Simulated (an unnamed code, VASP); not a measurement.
# LuSb5 at 2 levels of theory: results, times and hardware

The system is a crystal of composition LuSb5. A run at the r²SCAN level (6 atoms, 6×6×6 k mesh) finished in 52 s in the unnamed code, on 1 thread of an Intel Xeon 6975P-C (Granite Rapids), building on an earlier run.

Starting cell: 6 atoms, space group P6/mmm, edges of 6.036, 6.036 and 5.762 Å, angles of 90°, 90° and 120°, 30.30 Å³ per atom. Relaxation of cell and atoms, run with VASP 6.6.1. Settings: plane waves to 600 eV with PAW (Lu, Sb); a 6×6×8 k mesh; no spin polarisation; PBE. Result: relaxed volume 30.12 Å³/atom, no gap.

Another cell: 6 atoms, space group P6/mmm, edges of 6.124, 6.124 and 5.124 Å, angles of 90°, 90° and 60°, 27.73 Å³ per atom. Single point with forces, stress, bands on a path, DOS, Bader charges, populations and fields on a grid, computed with the unnamed code. Settings: plane waves to 500 eV with PAW; a 6×6×6 k mesh; no spin polarisation; started from an earlier run. r²SCAN took 52 s on 1 thread of an Intel Xeon 6975P-C (Granite Rapids). Result: no gap, pressure 4.2 GPa.

The r²SCAN run was launched with `dft run input.yaml --threads 1 --pin off --max-ram 2560MiB --backend cpu --events-out ev --progress --plain --runs-dir out`.

Each time is the wall time of a single run on a host shared with other jobs, which makes it rough. The unnamed code was a development build of December 2026, and later builds may differ in speed. Results belong to these settings; their convergence is not shown here.
